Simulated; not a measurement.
# What PBE and r²SCAN cost for Sr2SnO4

The system is a crystal of composition Sr2SnO4. A run at the r²SCAN level (14 atoms, 4×4×4 k mesh) took 60 s, on 1 thread of an Arm Neoverse V2. Every run below took under five minutes.

Cell: 14 atoms, space group Cmce, edges of 6.905, 6.905 and 5.814 Å, angles of 90°, 90° and 131°, 14.94 Å³ per atom. Single points with forces and stress, computed with an electronic-structure code. Settings: a 4×4×4 k mesh; no spin polarisation.
- PBE (plane waves to 420 eV with PAW): 23 s on 1 thread of an Arm Neoverse V1; gap 2.99 eV, pressure 3.3 GPa, largest force 0.296 eV/Å
- r²SCAN (plane waves to 500 eV with PAW; also populations, fields on a grid and field gradients): 60 s on 1 thread of an Arm Neoverse V2; gap 3.62 eV, pressure −0.7 GPa, largest force 0.039 eV/Å

No ratio is drawn from the two times, since the runs differ in hardware and settings.

The r²SCAN run was launched with `dft run input.yaml --threads 1 --pin off --max-ram 2560MiB --backend cpu --events-out ev --progress --plain --runs-dir out`.

Times are wall-clock times, each measured once on a host shared with other jobs, which makes it rough. The program was a development build of December 2026, and later builds may differ in speed. Gaps are read on the k mesh, which can miss the band edges. The results hold for the settings shown, and need not be converged.
